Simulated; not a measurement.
# Timings for AlBSiH3: HF and r²SCAN

AlBSiH3 has 6 atoms, and is taken here with a charge of −1 and with spin multiplicity 1. A run at the r²SCAN-D4/def2-SVPD level (92 basis functions) took 2.4 s, on 1 thread of an Intel Xeon Platinum 8259CL (Cascade Lake).

Neighbour distances: Al–Si 2.72 Å, B–Si 1.80 Å, Al–B 2.06 Å, Al–H 1.66 to 1.69 Å. Single points, run with an electronic-structure code. Hardware for each run: 1 thread of an Intel Xeon Platinum 8259CL (Cascade Lake).

| Method | Basis | Energy (hartree) | Wall time | Notes |
| --- | --- | --- | --- | --- |
| r²SCAN-D4 | def2-SVPD (92 functions) | −558.17155 | 2.4 s | no search from other starts |
| HF | STO-3G (26 functions) | −550.27991 | 0.30 s |  |

No cost ratio is given, since the runs differ in settings.

The r²SCAN-D4/def2-SVPD run was launched with `dft run input.yaml --threads 1 --pin off --max-ram 2610MiB --events-out events.jsonl --progress --plain --runs-dir runs`.

Times are wall-clock times, each measured once on a shared host, where other jobs can slow it. The times of the program are those of a development build of December 2026. Unless noted, its times include a search for a lower state from other starts. The results hold for the settings shown, and need not be converged.
